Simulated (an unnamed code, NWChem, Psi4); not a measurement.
NOBr: LDA, mPW1PW91 and more

NOBr has 3 atoms, and is taken here with a charge of −1 and with spin multiplicity 2. A run at the mPW1PW91/6-31G*/LANL2DZ level (36 basis functions) took 4.2 s in NWChem, on 1 thread of an Intel Xeon 6975P-C (Granite Rapids).

Neighbour distances: N–Br 1.98 Å, N–O 1.16 Å. Single point with forces, run with NWChem 7.3.0. Settings: 6-31G*/LANL2DZ (36 functions); unrestricted; core potential. mPW1PW91 took 4.2 s on 1 thread of an Intel Xeon 6975P-C (Granite Rapids). Result: energy −143.05945 hartree.

The highest filled level lies above zero in at least one run, where the extra charge is then held only by the finite basis.

The geometry is the same as above. Single point, computed with Psi4 1.11. Settings: STO-3G (28 functions); unrestricted; density fitting; HF. Result: energy −2672.04818 hartree.

The highest filled level lies above zero in at least one run, where the extra charge is then held only by the finite basis.

Another geometry was used too. Neighbour distances: N–Br 2.17 Å, N–O 1.21 Å. The geometry need not be a minimum. Single point with forces, computed with the unnamed code. Settings: aug-cc-pVTZ (151 functions); unrestricted; no search from other starts; scalar-relativistic; LDA. Result: energy −2724.46881 hartree.

The mPW1PW91/6-31G*/LANL2DZ run was launched with:
    nwchem brno.nw > brno.out

Each time is the wall time of a single run on a shared host, where other jobs can slow it. The unnamed code was a development build of December 2026. Results belong to these settings; their convergence is not shown here.
